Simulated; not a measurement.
# What PBE and RPA@PBE cost for Ag3H3

Ag3H3 has 6 atoms, and is taken here with a charge of −1 and with spin multiplicity 4, which need not be its ground state. A run at the RPA@PBE/def2-TZVPD level (147 basis functions) needed 6.0 s, on 4 threads of an Arm Neoverse V1, building on an earlier run.

Neighbour distances: Ag–Ag 2.81 Å, Ag–H 1.71 to 1.87 Å. Single points, computed with an electronic-structure code. Settings: unrestricted; no search from other starts. Each one ran with 4 threads of an Arm Neoverse V1.

| Method | Basis | Energy (hartree) | Correlation energy (hartree) | Wall time | Notes |
| --- | --- | --- | --- | --- | --- |
| PBE-D4 | def2-TZVPD (147 functions) | −442.79417 | – | 2.6 s | core potential; started from an earlier run |
| B97M-V | def2-TZVPD (147 functions) | −442.71760 | – | 10 s | core potential; started from an earlier run |
| r²SCAN-D4 | def2-TZVPD (147 functions) | −442.90676 | – | 6.0 s | core potential; started from an earlier run |
| HF | STO-3G (84 functions) | −15441.32559 | – | 9.5 s |  |
| LC-ωPBE | def2-TZVPD (147 functions) | −442.79799 | – | 3.2 s | core potential; started from an earlier run |
| PBE0-D4 | def2-TZVPD (147 functions) | −442.72411 | – | 3.0 s | core potential; started from an earlier run |
| r²SCANh-D4 | def2-TZVPD (147 functions) | −442.85214 | – | 7.0 s | core potential; started from an earlier run |
| B2PLYP | def2-TZVPD (147 functions) | −442.28740 | – | 6.0 s | no frozen orbitals; core potential; started from an earlier run |
| MP2 | def2-TZVPD (147 functions) | −441.52433 | −1.52018 | 2.6 s | no frozen orbitals; core potential; started from an earlier run |
| RPA@PBE | def2-TZVPD (147 functions) | −441.95587 | −2.04107 | 6.0 s | no frozen orbitals; core potential; started from an earlier run |

No ratio to PBE-D4/def2-TZVPD is drawn for the higher levels, because of a start from an earlier run. The highest filled level lies above zero in at least one run, where the extra charge is then held only by the finite basis. ⟨S²⟩ of the unrestricted determinant reaches 4.44, against 3.75 for a pure spin state.

The RPA@PBE/def2-TZVPD run was launched with `dft run in.yaml --threads 4 --pin off --events-out ev --progress --plain --max-ram 3916MiB`.

Each time is the wall time of a single run on a host shared with other jobs, which makes it rough. The times of the program are those of a development build of December 2026. The results hold for the settings shown, and need not be converged.
